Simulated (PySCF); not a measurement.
# C6H7FOS at 2 levels of theory: results, times and hardware

C6H7FOS (SMILES FC1=COC=CCCS1) has 16 atoms, and is taken here as neutral and with spin multiplicity 1. An NMR calculation at the BHandHLYP/pcSseg-1 level (195 basis functions) needed 36 s in PySCF, on 1 thread of an Arm Neoverse V1.

Neighbour distances include: C–S 1.76 to 1.84 Å, C–F 1.36 Å, C–O 1.34 to 1.37 Å, C–C 1.33 to 1.53 Å. NMR calculations, computed with PySCF 2.14.0 (with in-house routines). Settings: pcSseg-1 (195 functions); density fitting; continuum solvent, chloroform. Hardware for each run: 1 thread of an Arm Neoverse V1.
- PBE: 26 s; mean C shielding 82.4 ppm, mean H shielding 27.48 ppm, HOMO–LUMO gap 3.83 eV
- BHandHLYP: 36 s; mean C shielding 83.5 ppm, mean H shielding 27.73 ppm, HOMO–LUMO gap 8.05 eV

With matching settings and hardware, BHandHLYP took about 1.4 times as long as PBE.

Each time is the wall time of a single run on a shared host, where other jobs can slow it. Results belong to these settings; their convergence is not shown here.
